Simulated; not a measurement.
# How long does CCSD(T) take for CH3MgO?

CH3MgO has 6 atoms, and is taken here with a charge of −1 and with spin multiplicity 1. A run at the CCSD(T)/def2-TZVPPD level (163 basis functions) took 32 s, on 2 threads of an Arm Neoverse V2. Every run below took under a minute.

Neighbour distances include: Mg–O 2.04 Å, Mg–C 2.70 Å, C–O 1.52 Å, O–H 0.95 Å. Single points, run with an electronic-structure code. Settings: def2-TZVPPD (163 functions). Each one ran with 2 threads of an Arm Neoverse V2.
- PBE-D4: 1.4 s; energy −314.96264 hartree
- r²SCAN-D4: 3.2 s; energy −315.12114 hartree
- B3LYP-D4: 1.8 s; energy −315.24967 hartree
- PBE0-D4: 1.7 s; energy −314.97924 hartree, HOMO–LUMO gap 2.95 eV
- ωB97M-V: 7.0 s; energy −315.15516 hartree
- CCSD(T) (3 frozen orbitals): 32 s; energy −314.74169 hartree, correlation energy −0.68413 hartree

At the same numerical settings on the same kind of machine, r²SCAN-D4 took about 2.3 times as long as PBE-D4, ωB97M-V about 5.0 times and CCSD(T) about 23 times.

The CCSD(T) run was launched with `dft run in.yaml --threads 2 --pin off --events-out ev --progress --plain --max-ram 4352MiB`.

Times are wall-clock times, each measured once on a shared host, where other jobs can slow it. The program was a development build of December 2026, and later builds may differ in speed. Unless noted, its times include a search for a lower state from other starts. The results hold for the settings shown, and need not be converged.
